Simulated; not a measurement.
# How long does B3LYP5 take for C2H7FSi?

C2H7FSi (SMILES CC[SiH2]F) has 11 atoms, and is taken here as neutral and with spin multiplicity 3, which need not be its ground state. A run at the B3LYP5/def2-SVP level (95 basis functions) finished in 8.0 s, on 2 threads of an AMD EPYC 7R13 (Zen 3). Every run below took under ten seconds.

Neighbour distances include: Si–F 1.61 Å, Si–C 1.86 Å, C–C 1.53 Å, Si–H 1.49 Å. Single point with forces, computed with an electronic-structure code. Settings: def2-SVP (95 functions); restricted open-shell. B3LYP5 took 8.0 s on 2 threads of an AMD EPYC 7R13 (Zen 3). Result: energy −469.17112 hartree, dipole 3.81 D.

Another geometry was used too. Neighbour distances include: Si–F 1.61 Å, Si–C 1.90 Å, C–C 1.53 Å, Si–H 1.46 Å. Single point, run with an electronic-structure code. Settings: def2-SVP (95 functions); unrestricted; no search from other starts. r²SCAN-D4 took 2.9 s on 2 threads of an Arm Neoverse V2. Result: energy −469.19854 hartree.

The B3LYP5 run was launched with `dft run in.yaml --threads 2 --pin off --events-out ev --progress --plain --max-ram 32768MiB --backend cpu`.

Each time is the wall time of a single run on a shared host, where other jobs can slow it. The program was a development build of December 2026, and later builds may differ in speed. Unless noted, its times include a search for a lower state from other starts. The results hold for the settings shown, and need not be converged.
